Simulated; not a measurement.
AlSnH4F at 2 levels of theory: results, times and hardware

AlSnH4F has 7 atoms, and is taken here as neutral and with spin multiplicity 1. A run at the r²SCAN-D4/def2-SVP level (78 basis functions) needed 4.2 s, on 1 thread of an Intel Xeon at 2.5 GHz (Skylake/Cascade Lake). Every run below took under ten seconds.

Neighbour distances: Al–Sn 3.00 Å, Al–F 1.69 Å, Sn–H 2.12 Å, Al–H 1.53 to 1.71 Å. Single points, run with an electronic-structure code. Each run used 1 thread of an Intel Xeon at 2.5 GHz (Skylake/Cascade Lake).

Method     Basis                    Energy (hartree)  Wall time  Notes
r²SCAN-D4  def2-SVP (78 functions)  −558.78408        4.2 s      no search from other starts; core potential
HF         STO-3G (45 functions)    −6302.43658       1.6 s

No cost ratio is given, since the runs differ in settings.

The r²SCAN-D4/def2-SVP run was launched with:
    dft run input.yaml --threads 1 --pin off --max-ram 2610MiB --events-out events.jsonl --progress --plain --runs-dir runs

Each time is the wall time of a single run on a host shared with other jobs, which makes it rough. The times of the program are those of a development build of December 2026. Unless noted, its times include a search for a lower state from other starts. The results hold for the settings shown, and need not be converged.
